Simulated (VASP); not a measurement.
# Timings for LuTeCl: PBE and r²SCAN

The system is a slab of composition LuTeCl. A run at the r²SCAN level (3 atoms, 9×9×1 k mesh) took 21 min in VASP, with 1 MPI rank on an Intel Xeon.

Cell: 3 atoms, edges of 4.080, 4.080 and 32.000 Å, angles of 90°, 90° and 120°. Single points with forces and stress, computed with VASP 6.6.1. Settings: a 9×9×1 k mesh; no spin polarisation. Hardware for each run: 1 MPI rank on an Intel Xeon.

| Method | Basis | Gap (eV) | Largest force (eV/Å) | Wall time | Notes |
| --- | --- | --- | --- | --- | --- |
| PBE-D3(BJ) | PAW (Cl, Lu, Te), 520 eV | 1.63 | 0.038 | 4.2 min | also fields on a grid |
| r²SCAN | PAW (Cl, Lu, Te), 580 eV | 1.96 | 0.100 | 21 min |  |

No ratio is drawn from the two times, since the runs differ in settings. The time of r²SCAN includes a first step with PBE, which took 5.0 min.

Each step of the r²SCAN run was launched with `mpirun -np 1 vasp_std > vasp.out`.

Each time is the wall time of a single run on a shared host, where other jobs can slow it. Gaps lie between the cell's highest filled and lowest empty level on the k mesh. Results belong to these settings; their convergence is not shown here.
